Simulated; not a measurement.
# How long does CCSD(T) take for C2H3FOTe?

C2H3FOTe (SMILES FC1([TeH])CO1) has 8 atoms, and is taken here as neutral and with spin multiplicity 1. A run at the CCSD(T)/def2-TZVPP level (216 basis functions) finished in 2.9 min, on 4 threads of an Arm Neoverse V1.

Neighbour distances include: C–Te 2.14 Å, C–F 1.35 Å, C–O 1.37 to 1.44 Å, C–C 1.46 Å. Single points, computed with an electronic-structure code. Settings: core potential. Each one ran with 4 threads of an Arm Neoverse V1.

| Method | Basis | Energy (hartree) | Correlation energy (hartree) | HOMO–LUMO gap (eV) | Dipole (D) | Wall time | Notes |
| --- | --- | --- | --- | --- | --- | --- | --- |
| LDA | def2-TZVPP (216 functions) | −518.89098 | – | 3.61 | – | 1.6 s |  |
| BLYP-D4 | def2-TZVPP (216 functions) | −521.06417 | – | 3.54 | – | 1.8 s |  |
| B97M-V | def2-TZVPP (216 functions) | −521.08538 | – | 4.04 | – | 7.5 s |  |
| r²SCAN-D4 | def2-TZVPP (216 functions) | −521.13672 | – | 4.05 | 1.71 | 4.1 s | also forces |
| HSE06-D4 | def2-TZVPP (216 functions) | −520.88872 | – | 4.76 | – | 2.9 s |  |
| PBE0-D4 | def2-TZVPP (216 functions) | −520.90231 | – | 5.53 | – | 2.6 s |  |
| r²SCANh-D4 | def2-TZVPP (216 functions) | −521.10990 | – | 4.75 | – | 4.5 s |  |
| B2PLYP | def2-TZVPP (216 functions) | −520.80273 | – | – | – | 4.8 s | 8 frozen orbitals |
| MP2 | def2-QZVPP (400 functions) | −520.32693 | −1.49705 | – | – | 19 s | 8 frozen orbitals |
| RPA@PBE | def2-TZVPP (216 functions) | −520.59092 | −1.83756 | – | – | 5.5 s | 8 frozen orbitals |
| CCSD(T) | def2-TZVPP (216 functions) | −520.12385 | −1.30716 | – | – | 2.9 min | 8 frozen orbitals |

At the same numerical settings on the same kind of machine, B2PLYP/def2-TZVPP took about 2.9 times as long as LDA/def2-TZVPP, RPA@PBE/def2-TZVPP about 3.4 times and CCSD(T)/def2-TZVPP about 100 times. No ratio to LDA/def2-TZVPP is drawn for r²SCAN-D4/def2-TZVPP or MP2/def2-QZVPP, since the runs differ in settings.

Times are wall-clock times, each measured once on a shared host, where other jobs can slow it. The times of the program are those of a development build of December 2026. Unless noted, its times include a search for a lower state from other starts. The results hold for the settings shown, and need not be converged.
